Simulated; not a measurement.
# What PBEsol and HSE06 cost for Zn8Al14Sn2O32

The system is a supercell of composition Zn8Al14Sn2O32. A run at the HSE06 level (56 atoms, 1×1×1 shifted k mesh) finished in 38 s, on 8 threads of an AMD EPYC 9R45 (Zen 5). Every run below took under a minute.

Starting cell: 56 atoms, edges of 8.091 Å, angles of 90°, 9.46 Å³ per atom. Relaxation of the atoms, computed with an electronic-structure code. Further output: populations. Settings: plane waves to 420 eV with PAW; a 1×1×1 shifted k mesh; no spin polarisation; symmetry off. PBEsol took 56 s on 8 threads of an Intel Xeon Platinum 8259CL (Cascade Lake). Result: gap 1.40 eV.

Cell: 56 atoms, edges of 8.091 Å, angles of 90°, 9.46 Å³ per atom. Its atoms' positions may differ from those above. Single point with forces, populations and analysis of states, run with an electronic-structure code. Settings: plane waves to 420 eV with PAW; a 1×1×1 shifted k mesh; no spin polarisation; symmetry off. HSE06 took 38 s on 8 threads of an AMD EPYC 9R45 (Zen 5). Result: gap 3.12 eV, largest force 0.387 eV/Å.

The HSE06 run was launched with `dft run in.yaml --threads 8 --pin off --max-ram 13300MiB --runs-dir r --events-out ev --progress --plain`.

Each time is the wall time of a single run on a shared host, where other jobs can slow it. The times of the program are those of a development build of December 2026. Gaps lie between the cell's highest filled and lowest empty level on the k mesh. The 1×1×1 mesh is coarse, and a denser one would cost more. The results hold for the settings shown, and need not be converged.
